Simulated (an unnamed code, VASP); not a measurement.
# Timings for Mg27O26: PBE and HSE06

The system is a supercell of composition Mg27O26. A run at the HSE06 level (53 atoms, 1×1×1 shifted k mesh) finished in 25 min in VASP, on one NVIDIA H100 GPU and 1 MPI rank on an AMD EPYC 7R13 (Zen 3).

Cell: 53 atoms, edges of 8.925 Å, angles of 60°, 9.49 Å³ per atom. Single point with forces, stress and fields on a grid, run with VASP 6.6.1. Settings: plane waves to 520 eV with PAW (Mg, O); a 1×1×1 shifted k mesh; no spin polarisation. HSE06 (PRECFOCK = Fast) took 25 min on one NVIDIA H100 GPU and 1 MPI rank on an AMD EPYC 7R13 (Zen 3). Result: gap 4.23 eV, pressure 0.0 GPa, largest force 0.031 eV/Å.

The time of HSE06 includes a first step with PBE, which took 2.2 min.

Another structure of this composition, at the start: 53 atoms, edges of 8.564 Å, angles of 60°, 8.38 Å³ per atom. Relaxation of the atoms, computed with the unnamed code. Further output: populations and field gradients. Settings: plane waves to 420 eV with PAW; a 3×3×3 k mesh; no spin polarisation; PBE. Result: gap 3.85 eV.

Each step of the HSE06 run was launched with `mpirun -np 1 vasp_std > vasp.out`.

Each time is the wall time of a single run on a shared host, where other jobs can slow it. Other jobs may have used the GPU too. Gaps lie between the cell's highest filled and lowest empty level on the k mesh. The 1×1×1 mesh is coarse, and a denser one would cost more. Results belong to these settings; their convergence is not shown here.
